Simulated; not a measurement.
# What r²SCAN and CCSD(T) cost for C4H10BFO

C4H10BFO (SMILES CC(C)(C)B(O)F) has 17 atoms, and is taken here as neutral and with spin multiplicity 1. A run at the CCSD(T)/def2-SVP level (148 basis functions) needed 39 s, on 4 threads of an Arm Neoverse V1.

Neighbour distances include: B–F 1.36 Å, B–O 1.36 Å, C–C 1.54 to 1.55 Å, B–C 1.58 Å. Single points, run with an electronic-structure code. Each run used 4 threads of an Arm Neoverse V1.
- PBE0 (def2-SVPD, 226 functions; also forces): 6.3 s; energy −357.84759 hartree, HOMO–LUMO gap 8.54 eV, dipole 0.50 D
- MP2 (def2-TZVPP, 357 functions; 7 frozen orbitals): 9.6 s; energy −357.85007 hartree, correlation energy −1.29284 hartree
- CCSD(T) (def2-SVP, 148 functions; 7 frozen orbitals): 39 s; energy −357.27480 hartree, correlation energy −1.12954 hartree

No ratio to PBE0/def2-SVPD is drawn for MP2/def2-TZVPP or CCSD(T)/def2-SVP, since the runs differ in settings.

Another geometry was used too. Neighbour distances include: B–F 1.35 Å, B–O 1.33 Å, C–C 1.53 to 1.54 Å, B–C 1.61 Å. Single point, computed with an electronic-structure code. Settings: def2-SVP (148 functions); no search from other starts. r²SCAN-D4 took 1.9 s on 4 threads of an Arm Neoverse V1. Result: energy −358.02873 hartree.

The CCSD(T)/def2-SVP run was launched with `dft run input.yaml --threads 4 --pin off --max-ram 7830MiB --events-out events.jsonl --progress --plain --runs-dir runs`.

Each time is the wall time of a single run on a shared host, where other jobs can slow it. The program was a development build of December 2026, and later builds may differ in speed. Unless noted, its times include a search for a lower state from other starts. The results hold for the settings shown, and need not be converged.
